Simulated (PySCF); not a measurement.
# Si4PNH10: results and run times by method

Si4PNH10 (SMILES N[SiH]1[SiH2][SiH](P)[SiH2]1) has 16 atoms, and is taken here as neutral and with spin multiplicity 1. An NMR calculation at the PBE0/6-311G** level (208 basis functions) finished in 48 s in PySCF, on 1 thread of an Arm Neoverse N1.

Neighbour distances include: Si–P 2.25 Å, Si–Si 2.36 to 2.39 Å, Si–N 1.73 Å, P–H 1.38 Å. NMR calculations, computed with PySCF 2.14.0 (with in-house routines). Settings: density fitting. Each run used 1 thread of an Arm Neoverse N1.

| Method | Basis | Mean H shielding (ppm) | HOMO–LUMO gap (eV) | Wall time | Notes |
| --- | --- | --- | --- | --- | --- |
| revPBE | 6-31++G** (188 functions) | 28.60 | 3.63 | 48 s | continuum solvent, dichloromethane; also field gradients and a triplet excitation |
| PBE0 | 6-311G** (208 functions) | 28.90 | 5.44 | 48 s |  |

No cost ratio is given, since the runs differ in settings.

Each time is the wall time of a single run on a host shared with other jobs, which makes it rough. Results belong to these settings; their convergence is not shown here.
